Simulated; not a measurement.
# Timings for C6H4BFO2: r²SCAN, CCSD(T) and more

C6H4BFO2 (SMILES BC1=C(F)C(=O)C=CC1=O) has 14 atoms, and is taken here as neutral and with spin multiplicity 1. A run at the CCSD(T)/def2-SVP level (160 basis functions) needed 66 s, on 2 threads of an Intel Xeon Gold 6455B (Sapphire Rapids).

Neighbour distances include: C–F 1.32 Å, C–O 1.23 Å, C–C 1.36 to 1.51 Å, B–C 1.55 Å. Single points, computed with an electronic-structure code. Hardware for each run: 2 threads of an Intel Xeon Gold 6455B (Sapphire Rapids).
- MP2 (def2-TZVPP, 366 functions; 10 frozen orbitals): 17 s; energy −505.22975 hartree, correlation energy −1.70780 hartree
- CCSD(T) (def2-SVP, 160 functions; 10 frozen orbitals): 66 s; energy −504.40902 hartree, correlation energy −1.47583 hartree

No ratio is drawn from the two times, since the runs differ in settings.

Another geometry was used too. Neighbour distances include: C–F 1.33 Å, C–O 1.21 Å, C–C 1.33 to 1.49 Å, B–C 1.56 Å. Single point, run with an electronic-structure code. Settings: def2-SVP (160 functions); no search from other starts. r²SCAN-D4 took 2.3 s on 2 threads of an Intel Xeon Gold 6455B (Sapphire Rapids). Result: energy −505.47863 hartree, HOMO–LUMO gap 1.95 eV.

The CCSD(T)/def2-SVP run was launched with `dft run input.yaml --threads 2 --pin off --max-ram 5220MiB --events-out events.jsonl --progress --plain --runs-dir runs`.

Times are wall-clock times, each measured once on a host shared with other jobs, which makes it rough. The program was a development build of December 2026, and later builds may differ in speed. Unless noted, its times include a search for a lower state from other starts. Results belong to these settings; their convergence is not shown here.
